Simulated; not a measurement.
# The cost of calculations on CH3SSi

CH3SSi has 6 atoms, and is taken here with a charge of +1 and with spin multiplicity 1. A run at the CCSD(T)/def2-TZVPP level (157 basis functions) finished in 11 s, on 2 threads of an Intel Xeon Platinum 8488C (Sapphire Rapids). Every run below took under a minute.

Neighbour distances include: Si–S 2.17 Å, C–S 1.84 Å, Si–C 1.66 Å, S–H 1.36 Å. Single points, computed with an electronic-structure code. Settings: def2-TZVPP (157 functions). Hardware for each run: 2 threads of an Intel Xeon Platinum 8488C (Sapphire Rapids).

| Method | Energy (hartree) | Correlation energy (hartree) | HOMO–LUMO gap (eV) | Wall time | Notes |
| --- | --- | --- | --- | --- | --- |
| PBE-D4 | −726.88326 | – | – | 1.1 s |  |
| r²SCAN-D4 | −727.16872 | – | – | 2.0 s |  |
| B3LYP-D4 | −727.28931 | – | – | 1.5 s |  |
| PBE0-D4 | −726.93994 | – | 5.26 | 1.4 s |  |
| ωB97M-V | −727.18305 | – | – | 3.8 s |  |
| CCSD(T) | −726.23658 | −0.49762 | – | 11 s | 11 frozen orbitals |

With matching settings and hardware, r²SCAN-D4 took about 1.9 times as long as PBE-D4, ωB97M-V about 3.5 times and CCSD(T) about 9.6 times.

The CCSD(T) run was launched with `dft run in.yaml --threads 2 --pin off --events-out ev --progress --plain --max-ram 4352MiB`.

Times are wall-clock times, each measured once on a shared host, where other jobs can slow it. The program was a development build of December 2026, and later builds may differ in speed. Unless noted, its times include a search for a lower state from other starts. Results belong to these settings; their convergence is not shown here.
